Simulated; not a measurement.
Ag5Te2: results and run times by method

Ag5Te2 has 7 atoms, and is taken here with a charge of +1 and with spin multiplicity 1. A run at the RPA@PBE/def2-TZVP level (300 basis functions) needed 42 s, on 4 threads of an Arm Neoverse V1, building on an earlier run. Every run below took under a minute.

Neighbour distances: Ag–Te 2.64 to 3.03 Å, Ag–Ag 2.79 to 3.09 Å. Single points, run with an electronic-structure code. Settings: no search from other starts. Hardware for each run: 4 threads of an Arm Neoverse V1.

Method      Basis                      Energy (hartree)  Correlation energy (hartree)  HOMO–LUMO gap (eV)  Wall time  Notes
LDA         def2-TZVP (300 functions)  −1269.03165       –                             0.91                5.5 s      core potential; started from an earlier run
revPBE-D4   def2-TZVP (300 functions)  −1271.45740       –                             0.96                10 s       core potential; started from an earlier run
r²SCAN-D4   def2-TZVP (300 functions)  −1271.51483       –                             1.15                21 s       core potential; started from an earlier run
HF          STO-3G (189 functions)     −38827.27095      –                             7.27                28 s
PBE0-D4     def2-TZVP (300 functions)  −1271.06053       –                             2.44                22 s       core potential; started from an earlier run
r²SCANh-D4  def2-TZVP (300 functions)  −1271.41021       –                             1.72                30 s       core potential; started from an earlier run
MP2         def2-TZVP (300 functions)  −1267.96659       −3.34662                      –                   27 s       8 frozen orbitals; core potential; started from an earlier run
RPA@PBE     def2-TZVP (300 functions)  −1268.73053       −4.27125                      –                   42 s       8 frozen orbitals; core potential; started from an earlier run

No ratio to LDA/def2-TZVP is drawn for the higher levels, because of a start from an earlier run.

The RPA@PBE/def2-TZVP run was launched with:
    dft run in.yaml --threads 4 --pin off --events-out ev --progress --plain --max-ram 4787MiB

Each time is the wall time of a single run on a host shared with other jobs, which makes it rough. The times of the program are those of a development build of December 2026. Results belong to these settings; their convergence is not shown here.
